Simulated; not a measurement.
# What r²SCAN and CCSD(T) cost for AlSiH2S

AlSiH2S has 5 atoms, and is taken here with a charge of −1 and with spin multiplicity 1. A run at the CCSD(T)/def2-SVPD level (91 basis functions) took 3.6 s, on 1 thread of an Arm Neoverse V2. Every run below took under ten seconds.

Neighbour distances: Si–S 2.19 Å, Al–S 2.39 Å, Al–Si 2.48 Å, Al–H 1.62 Å. Single points, computed with an electronic-structure code. Each one ran with 1 thread of an Arm Neoverse V2.
- PBE0 (def2-TZVPD, 150 functions; also forces): 5.1 s; energy −931.03738 hartree, HOMO–LUMO gap 2.54 eV
- MP2 (def2-TZVPPD, 181 functions; 15 frozen orbitals): 4.2 s; energy −929.99265 hartree, correlation energy −0.37544 hartree
- CCSD(T) (def2-SVPD, 91 functions; 15 frozen orbitals): 3.6 s; energy −929.66764 hartree, correlation energy −0.36274 hartree

No ratio to PBE0/def2-TZVPD is drawn for MP2/def2-TZVPPD or CCSD(T)/def2-SVPD, since the runs differ in settings.

Another geometry was used too. Neighbour distances: Si–S 2.29 Å, Al–S 2.28 Å, Al–Si 2.39 Å, Al–H 1.62 Å. Single point, run with an electronic-structure code. Settings: def2-SVPD (91 functions); no search from other starts. r²SCAN-D4 took 1.9 s on 1 thread of an Arm Neoverse V2. Result: energy −931.01476 hartree.

The CCSD(T)/def2-SVPD run was launched with `dft run input.yaml --threads 1 --pin off --max-ram 2610MiB --events-out events.jsonl --progress --plain --runs-dir runs`.

Times are wall-clock times, each measured once on a host shared with other jobs, which makes it rough. The program was a development build of December 2026, and later builds may differ in speed. Unless noted, its times include a search for a lower state from other starts. The results hold for the settings shown, and need not be converged.
